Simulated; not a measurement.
The cost of calculations on Be3Zn2Se5

The system is a crystal of composition Be3Zn2Se5. A run at the r²SCAN level (10 atoms, 10×10×10 k mesh) needed 7.4 min, on 4 threads of an Arm Neoverse V1. Every run below took under ten minutes.

Cell: 10 atoms, space group I-4m2, edges of 13.917 Å, angles of 164.3°, 164.3° and 22.3°, 19.71 Å³ per atom. Single points with forces and stress, computed with an electronic-structure code. Settings: no spin polarisation.

Method  Basis        k mesh    Gap (eV)  Pressure (GPa)  Largest force (eV/Å)  Wall time  Hardware                          Notes
PBE     PAW, 420 eV  6×6×6     2.36      0.0             0.002                 9.2 s      4 threads, AMD EPYC 7R43 (Zen 3)
PBEsol  PAW, 420 eV  10×10×10  2.25      −2.6            0.133                 3.7 min    4 threads, AMD EPYC 7R43 (Zen 3)  also bands on a path, DOS, Bader charges, populations and fields on a grid
r²SCAN  PAW, 500 eV  10×10×10  2.92      −1.4            0.172                 7.4 min    4 threads, Arm Neoverse V1        also bands on a path, DOS, Bader charges, populations and fields on a grid

No ratio to PBE is drawn for r²SCAN, since the runs differ in hardware and settings.

The r²SCAN run was launched with:
    dft run input.yaml --threads 4 --pin off --max-ram 8192MiB --backend cpu --events-out ev --progress --plain --runs-dir out

Each time is the wall time of a single run on a shared host, where other jobs can slow it. The times of the program are those of a development build of December 2026. Gaps are read on the k mesh, which can miss the band edges. The results hold for the settings shown, and need not be converged.
